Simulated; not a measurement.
# What PBE and CCSD(T) cost for NSF3

NSF3 has 5 atoms, and is taken here with a charge of +1 and with spin multiplicity 2. A run at the CCSD(T)/def2-TZVPP level (166 basis functions) took 38 s, on 4 threads of an Intel Xeon Platinum 8559C (Emerald Rapids).

Neighbour distances: S–F 1.55 Å, N–S 1.41 Å. Single points, computed with an electronic-structure code. Settings: unrestricted. Each one ran with 4 threads of an Intel Xeon Platinum 8559C (Emerald Rapids).

| Method | Basis | Energy (hartree) | Correlation energy (hartree) | Wall time | Notes |
| --- | --- | --- | --- | --- | --- |
| PBE-D4 | def2-TZVPP (166 functions) | −751.60646 | – | 10 s |  |
| r²SCAN-D4 | def2-TZVPP (166 functions) | −751.93029 | – | 20 s |  |
| B3LYP-D4 | def2-TZVPP (166 functions) | −752.10068 | – | 8.5 s |  |
| PBE0-D4 | def2-TZVPP (166 functions) | −751.61175 | – | 9.5 s |  |
| ωB97M-V | def2-TZVPP (166 functions) | −751.98778 | – | 32 s |  |
| B2PLYP | def2-TZVPP (166 functions) | −751.76472 | – | 19 s | 9 frozen orbitals |
| MP2 | def2-QZVPP (298 functions) | −751.14201 | −1.19634 | 71 s | 9 frozen orbitals |
| CCSD(T) | def2-TZVPP (166 functions) | −751.06176 | −1.14723 | 38 s | 9 frozen orbitals |

No ratio to PBE-D4/def2-TZVPP is drawn for the higher levels, because of different settings or searches for a lower state.

Another geometry was used too. Neighbour distances: S–F 1.62 Å, N–S 1.41 Å. Single point, computed with an electronic-structure code. Settings: cc-pVQZ (279 functions); unrestricted. RPA@PBE0 (9 frozen orbitals) took 1.9 min on 2 threads of an Arm Neoverse V2. Result: energy −751.57180 hartree, correlation energy −1.73499 hartree.

The CCSD(T)/def2-TZVPP run was launched with `dft run in.yaml --threads 4 --pin off --events-out ev --progress --plain --max-ram 10444MiB`.

Times are wall-clock times, each measured once on a host shared with other jobs, which makes it rough. The program was a development build of December 2026, and later builds may differ in speed. Unless noted, its times include a search for a lower state from other starts. Results belong to these settings; their convergence is not shown here.
